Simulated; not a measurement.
# ZnN2H3SF: results and run times by method

ZnN2H3SF (SMILES [F][Zn-]1[NH2+]N[S]1) has 8 atoms, and is taken here as neutral and with spin multiplicity 1. A run at the CCSD(T)/def2-SVP level (106 basis functions) took 20 s, on 2 threads of an Arm Neoverse V1.

Neighbour distances include: Zn–S 2.23 Å, Zn–F 1.76 Å, Zn–N 2.21 Å, N–S 1.79 Å. Single points, run with an electronic-structure code. Each one ran with 2 threads of an Arm Neoverse V1.
- PBE0 (def2-TZVPD, 238 functions; also forces): 12 s; energy −2388.25511 hartree, HOMO–LUMO gap 5.21 eV, dipole 4.76 D
- MP2 (def2-TZVPP, 241 functions; 13 frozen orbitals): 7.8 s; energy −2387.20922 hartree, correlation energy −1.67910 hartree
- CCSD(T) (def2-SVP, 106 functions; 13 frozen orbitals): 20 s; energy −2385.93713 hartree, correlation energy −1.05309 hartree

No ratio to PBE0/def2-TZVPD is drawn for MP2/def2-TZVPP or CCSD(T)/def2-SVP, since the runs differ in settings.

Another geometry was used too. Neighbour distances include: Zn–S 2.34 Å, Zn–F 1.76 Å, Zn–N 2.33 Å, N–S 1.71 Å. Single point, run with an electronic-structure code. Settings: def2-SVP (106 functions); no search from other starts. r²SCAN-D4 took 2.8 s on 2 threads of an Arm Neoverse V1. Result: energy −2388.03446 hartree.

The CCSD(T)/def2-SVP run was launched with `dft run input.yaml --threads 2 --pin off --max-ram 4350MiB --events-out events.jsonl --progress --plain --runs-dir runs`.

Each time is the wall time of a single run on a host shared with other jobs, which makes it rough. The times of the program are those of a development build of December 2026. Unless noted, its times include a search for a lower state from other starts. The results hold for the settings shown, and need not be converged.
